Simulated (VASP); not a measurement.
# Timings for CrCo3: LDA and r²SCAN

The system is a crystal of composition CrCo3. A run at the r²SCAN level (4 atoms, 10×10×3 k mesh) took 14 min in VASP, with 1 MPI rank on an Intel Xeon.

Cell: 4 atoms, space group P-6m2, edges of 2.504, 2.504 and 8.000 Å, angles of 90°, 90° and 120°, 10.86 Å³ per atom. Single points with forces, stress and populations, run with VASP 6.6.1. Settings: spin-polarised.

| Method | Basis | k mesh | Gap (eV) | Pressure (GPa) | Largest force (eV/Å) | Net moment (μB) | Wall time | Hardware |
| --- | --- | --- | --- | --- | --- | --- | --- | --- |
| LDA | PAW (Co, Cr_pv), 520 eV | 6×6×2 | none | −18.3 | 0.023 | 0.67 | 69 s | 1 MPI rank, Intel Xeon Platinum 8488C (Sapphire Rapids) |
| r²SCAN | PAW (Co, Cr_pv), 660 eV | 10×10×3 | none | −3.2 | 0.281 | 3.81 | 14 min | 1 MPI rank, Intel Xeon |

No ratio is drawn from the two times, since the runs differ in hardware and settings. The time of r²SCAN includes a first step with PBE, which took 3.0 min.

Each step of the r²SCAN run was launched with `mpirun -np 1 vasp_std > vasp.out`.

Times are wall-clock times, each measured once on a shared host, where other jobs can slow it. The 6×6×2 mesh is coarse, and a denser one would cost more. The results hold for the settings shown, and need not be converged.
